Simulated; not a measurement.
# The cost of calculations on Si52Sb2

The system is a supercell of composition Si52Sb2 with a charge of +2 per cell. A run at the HSE06 level (54 atoms, 1×1×1 shifted k mesh) finished in 39 s, on 8 threads of an Intel Xeon Platinum 8488C (Sapphire Rapids), building on an earlier run. Every run below took under a minute.

Cell: 54 atoms, edges of 11.603 Å, angles of 60°, 20.46 Å³ per atom. Single points with forces, computed with an electronic-structure code. Settings: no spin polarisation. Each run used 8 threads of an Intel Xeon Platinum 8488C (Sapphire Rapids).

| Method | Basis | k mesh | Gap (eV) | Largest force (eV/Å) | Wall time | Notes |
| --- | --- | --- | --- | --- | --- | --- |
| PBE | PAW (an earlier set), 420 eV | 2×2×2 shifted | 0.89 | 0.008 | 7.7 s | started from an earlier run; also populations and analysis of states |
| r²SCAN | PAW (an earlier set), 500 eV | 2×2×2 shifted | 1.10 | 0.109 | 19 s |  |
| HSE06 | PAW (an earlier set), 420 eV | 1×1×1 shifted | – | 0.247 | 39 s | started from an earlier run; also populations and analysis of states |

No ratio to PBE is drawn for r²SCAN or HSE06, since the runs differ in settings. At one k point in this cell, the results of HSE06 may be off.

The HSE06 run was launched with `dft run input.yaml --threads 8 --pin off --max-ram 18841MiB --backend cpu --events-out ev --progress --plain --runs-dir out`.

Times are wall-clock times, each measured once on a shared host, where other jobs can slow it. The program was a development build of December 2026, and later builds may differ in speed. Gaps lie between the cell's highest filled and lowest empty level on the k mesh. Results belong to these settings; their convergence is not shown here.
